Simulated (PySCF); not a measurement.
# What BP86 and TPSSh cost for TbCl4

TbCl4 has 5 atoms, and is taken here with a charge of −1 and with spin multiplicity 1. A run at the TPSSh level (105 basis functions) needed 8.3 s in PySCF, on 2 threads of an Arm Neoverse V1, building on an earlier run. Every run below took under ten seconds.

Neighbour distances: Tb–Cl 2.54 Å. Single points with forces, computed with PySCF 2.14.0. Settings: Tb lcecp-1-SVP with ECP54, Cl def2-SVP (105 functions); density fitting; 8 f electrons in the core, outside the multiplicity; started from an earlier run. Hardware for each run: 2 threads of an Arm Neoverse V1.

| Method | Energy (hartree) | HOMO–LUMO gap (eV) | Wall time |
| --- | --- | --- | --- |
| BP86 | −1877.41048 | 6.09 | 5.9 s |
| TPSSh | −1877.24262 | 7.06 | 8.3 s |

No ratio is drawn from the two times, because of a start from an earlier run.

The TPSSh run was launched with `OMP_NUM_THREADS=2 python run.py`.

Times are wall-clock times, each measured once on a host shared with other jobs, which makes it rough. Results belong to these settings; their convergence is not shown here.
